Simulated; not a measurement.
# Ca4Si3N at 2 levels of theory: results, times and hardware

The system is a crystal of composition Ca4Si3N. A run at the r²SCAN level (8 atoms, 8×4×8 k mesh) took 93 s, on 1 thread of an Intel Xeon Platinum 8259CL (Cascade Lake). Every run below took under five minutes.

Cell: 8 atoms, space group Pmm2, edges of 3.802, 10.202 and 4.637 Å, angles of 90°, 22.48 Å³ per atom. Single points with forces and stress, computed with an electronic-structure code. Settings: an 8×4×8 k mesh; no spin polarisation. Each one ran with 1 thread of an Intel Xeon Platinum 8259CL (Cascade Lake).

| Method | Basis | Gap (eV) | Pressure (GPa) | Largest force (eV/Å) | Wall time | Notes |
| --- | --- | --- | --- | --- | --- | --- |
| PBE | PAW, 420 eV | none | 0.0 | 0.006 | 4.7 min | also bands on a path, DOS, Bader charges, populations and fields on a grid |
| r²SCAN | PAW, 500 eV | none | −0.4 | 0.060 | 93 s |  |

No cost ratio is given, since the runs differ in settings.

The r²SCAN run was launched with `dft run input.yaml --threads 1 --pin off --max-ram 2560MiB --backend cpu --events-out ev --progress --plain --runs-dir out`.

Each time is the wall time of a single run on a host shared with other jobs, which makes it rough. The times of the program are those of a development build of December 2026. Results belong to these settings; their convergence is not shown here.
